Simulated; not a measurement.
# How long does CCSD(T) take for C2H6GeS?

C2H6GeS (SMILES SC=[CH][GeH3]) has 10 atoms, and is taken here as neutral and with spin multiplicity 1. A run at the CCSD(T)/def2-TZVPP level (236 basis functions) needed 71 s, on 4 threads of an Intel Xeon at 2.8 GHz.

Neighbour distances include: Ge–C 1.94 Å, C–S 1.75 Å, C–C 1.33 Å, Ge–H 1.54 Å. Single points, computed with an electronic-structure code. Each run used 4 threads of an Intel Xeon at 2.8 GHz.

| Method | Basis | Energy (hartree) | Correlation energy (hartree) | HOMO–LUMO gap (eV) | Dipole (D) | Wall time | Notes |
| --- | --- | --- | --- | --- | --- | --- | --- |
| LDA | def2-TZVPP (236 functions) | −2549.73223 | – | 4.18 | – | 1.1 s |  |
| BLYP-D4 | def2-TZVPP (236 functions) | −2555.04855 | – | 4.22 | – | 1.7 s |  |
| B97M-V | def2-TZVPP (236 functions) | −2554.53883 | – | 4.70 | – | 6.0 s |  |
| r²SCAN-D4 | def2-TZVPP (236 functions) | −2554.93825 | – | 4.61 | 1.69 | 3.7 s | also forces |
| HSE06-D4 | def2-TZVPP (236 functions) | −2554.51543 | – | 5.44 | – | 2.8 s |  |
| PBE0-D4 | def2-TZVPP (236 functions) | −2554.52783 | – | 6.22 | – | 2.5 s |  |
| r²SCANh-D4 | def2-TZVPP (236 functions) | −2554.92479 | – | 5.34 | – | 3.8 s |  |
| B2PLYP | def2-TZVPP (236 functions) | −2554.44956 | – | – | – | 4.6 s | 16 frozen orbitals |
| MP2 | def2-QZVPP (453 functions) | −2553.25579 | −1.06788 | – | – | 18 s | 16 frozen orbitals |
| RPA@PBE | def2-TZVPP (236 functions) | −2553.34381 | −1.27640 | – | – | 3.7 s | 16 frozen orbitals |
| CCSD(T) | def2-TZVPP (236 functions) | −2552.97697 | −0.84600 | – | – | 71 s | 16 frozen orbitals |

On like hardware and at like settings, B2PLYP/def2-TZVPP took about 4.4 times as long as LDA/def2-TZVPP, RPA@PBE/def2-TZVPP about 3.5 times and CCSD(T)/def2-TZVPP about 67 times. No ratio to LDA/def2-TZVPP is drawn for r²SCAN-D4/def2-TZVPP or MP2/def2-QZVPP, since the runs differ in settings.

The CCSD(T)/def2-TZVPP run was launched with `dft run in.yaml --threads 4 --pin off --events-out ev --progress --plain --max-ram 10444MiB`.

Each time is the wall time of a single run on a host shared with other jobs, which makes it rough. The times of the program are those of a development build of December 2026. Unless noted, its times include a search for a lower state from other starts. The results hold for the settings shown, and need not be converged.
